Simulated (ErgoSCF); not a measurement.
# SiH2OF: results and run times by method

SiH2OF (SMILES [O][SiH2]F) has 5 atoms, and is taken here as neutral and with spin multiplicity 2. A run at the PBE0/def2-SVP level (56 basis functions) finished in 25 s in ErgoSCF, on 1 thread of an AMD EPYC 9R45 (Zen 5).

Neighbour distances: Si–F 1.61 Å, Si–O 1.52 Å, Si–H 1.49 Å. Single points, run with ErgoSCF 3.8. Settings: unrestricted. Each one ran with 1 thread of an AMD EPYC 9R45 (Zen 5).

| Method | Basis | Energy (hartree) | Dipole (D) | Wall time |
| --- | --- | --- | --- | --- |
| PBE | def2-SVPD (86 functions) | −465.21275 | 2.08 | 63 s |
| HF | def2-SVP (56 functions) | −464.17357 | 1.24 | 18 s |
| PBE0 | def2-SVP (56 functions) | −465.21289 | 1.47 | 25 s |

No ratio to PBE/def2-SVPD is drawn for PBE0/def2-SVP, since the runs differ in settings.

The PBE0/def2-SVP run was launched with `ergo ergo.in`.

Times are wall-clock times, each measured once on a host shared with other jobs, which makes it rough. The results hold for the settings shown, and need not be converged.
